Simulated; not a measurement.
# The cost of calculations on C2H4AlN

C2H4AlN has 8 atoms, and is taken here as neutral and with spin multiplicity 1. A run at the CCSD(T)/def2-TZVPP level (191 basis functions) finished in 43 s, on 2 threads of an Arm Neoverse V1. Every run below took under a minute.

Neighbour distances include: Al–N 1.85 Å, Al–C 1.96 to 2.18 Å, C–N 1.28 Å, C–C 1.53 Å. Single points, computed with an electronic-structure code. Settings: def2-TZVPP (191 functions). Hardware for each run: 2 threads of an Arm Neoverse V1.

| Method | Energy (hartree) | Correlation energy (hartree) | HOMO–LUMO gap (eV) | Wall time | Notes |
| --- | --- | --- | --- | --- | --- |
| PBE-D4 | −375.51745 | – | – | 2.3 s |  |
| r²SCAN-D4 | −375.71395 | – | – | 4.7 s |  |
| B3LYP-D4 | −375.85417 | – | – | 2.9 s |  |
| PBE0-D4 | −375.54850 | – | 5.23 | 2.9 s |  |
| ωB97M-V | −375.75016 | – | – | 9.5 s |  |
| CCSD(T) | −375.10250 | −0.64951 | – | 43 s | 8 frozen orbitals |

On like hardware and at like settings, r²SCAN-D4 took about 2.1 times as long as PBE-D4, ωB97M-V about 4.2 times and CCSD(T) about 19 times.

The CCSD(T) run was launched with `dft run in.yaml --threads 2 --pin off --events-out ev --progress --plain --max-ram 4352MiB`.

Times are wall-clock times, each measured once on a host shared with other jobs, which makes it rough. The program was a development build of December 2026, and later builds may differ in speed. Unless noted, its times include a search for a lower state from other starts. Results belong to these settings; their convergence is not shown here.
